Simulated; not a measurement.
# What PBE and PBE0 cost for Ti2B2

Ti2B2 has 4 atoms, and is taken here with a charge of −1 and with spin multiplicity 2. A run at the PBE0-D4/def2-TZVPD level (170 basis functions) took 27 s, on 4 threads of an Arm Neoverse V1, building on an earlier run.

Neighbour distances: Ti–Ti 2.22 Å, Ti–B 2.12 Å, B–B 1.59 Å. Single points, computed with an electronic-structure code. Settings: def2-TZVPD (170 functions); unrestricted; no search from other starts; started from an earlier run. Hardware for each run: 4 threads of an Arm Neoverse V1.
- PBE-D4: 15 s; energy −1747.97605 hartree
- r²SCAN-D4: 70 s; energy −1748.36482 hartree
- PBE0-D4: 27 s; energy −1747.96119 hartree

No ratio to PBE-D4 is drawn for r²SCAN-D4 or PBE0-D4, because of a start from an earlier run. The highest filled level lies above zero in at least one run, where the extra charge is then held only by the finite basis. ⟨S²⟩ of the unrestricted determinant reaches 1.55, against 0.75 for a pure spin state.

The PBE0-D4 run was launched with `dft run in.yaml --threads 4 --pin off --events-out ev --progress --plain --max-ram 3916MiB`.

Times are wall-clock times, each measured once on a host shared with other jobs, which makes it rough. The program was a development build of December 2026, and later builds may differ in speed. Results belong to these settings; their convergence is not shown here.
